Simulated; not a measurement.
# HfH2Se2F2: results and run times by method

HfH2Se2F2 has 7 atoms, and is taken here as neutral and with spin multiplicity 3, which need not be its ground state. A run at the PBE0/def2-TZVPD level (255 basis functions) finished in 88 s, on 2 threads of an Arm Neoverse V2. Every run below took under five minutes.

Neighbour distances: Hf–Se 2.56 to 2.57 Å, Hf–F 1.90 Å, Se–H 1.48 Å. Single point, run with an electronic-structure code. Settings: def2-TZVPD (255 functions); unrestricted; core potential. PBE0 took 88 s on 2 threads of an Arm Neoverse V2. Result: energy −5051.46343 hartree.

Another geometry was used too. Neighbour distances: Hf–Se 2.57 Å, Hf–F 1.90 Å, Se–H 1.48 Å. Single point, run with an electronic-structure code. Settings: def2-SVP (134 functions); unrestricted; no search from other starts; core potential. r²SCAN-D4 took 13 s on 2 threads of an Arm Neoverse V2. Result: energy −5051.32422 hartree.

The PBE0/def2-TZVPD run was launched with `dft run input.yaml --threads 2 --pin off --max-ram 6090MiB --events-out events.jsonl --progress --plain --runs-dir runs`.

Times are wall-clock times, each measured once on a host shared with other jobs, which makes it rough. The program was a development build of December 2026, and later builds may differ in speed. Unless noted, its times include a search for a lower state from other starts. The results hold for the settings shown, and need not be converged.
